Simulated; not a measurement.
# The cost of calculations on C2H4FGa

C2H4FGa has 8 atoms, and is taken here as neutral and with spin multiplicity 1. A run at the r²SCAN-D4/def2-SVP level (94 basis functions) needed 1.3 s, on 2 threads of an Arm Neoverse V2. Every run below took under ten seconds.

Neighbour distances: Ga–F 1.81 Å, C–C 1.32 Å, C–H 1.08 Å. No bond of normal length joins C2H4 and GaF, which come within 2.98 Å. Single points, computed with an electronic-structure code. Each run used 2 threads of an Arm Neoverse V2.

| Method | Basis | Energy (hartree) | Wall time | Notes |
| --- | --- | --- | --- | --- |
| r²SCAN-D4 | def2-SVP (94 functions) | −2102.84428 | 1.3 s | no search from other starts |
| HF | STO-3G (37 functions) | −2075.93798 | 0.62 s |  |

No ratio is drawn from the two times, since the runs differ in settings.

The r²SCAN-D4/def2-SVP run was launched with `dft run input.yaml --threads 2 --pin off --max-ram 4350MiB --events-out events.jsonl --progress --plain --runs-dir runs`.

Times are wall-clock times, each measured once on a host shared with other jobs, which makes it rough. The program was a development build of December 2026, and later builds may differ in speed. Unless noted, its times include a search for a lower state from other starts. Results belong to these settings; their convergence is not shown here.
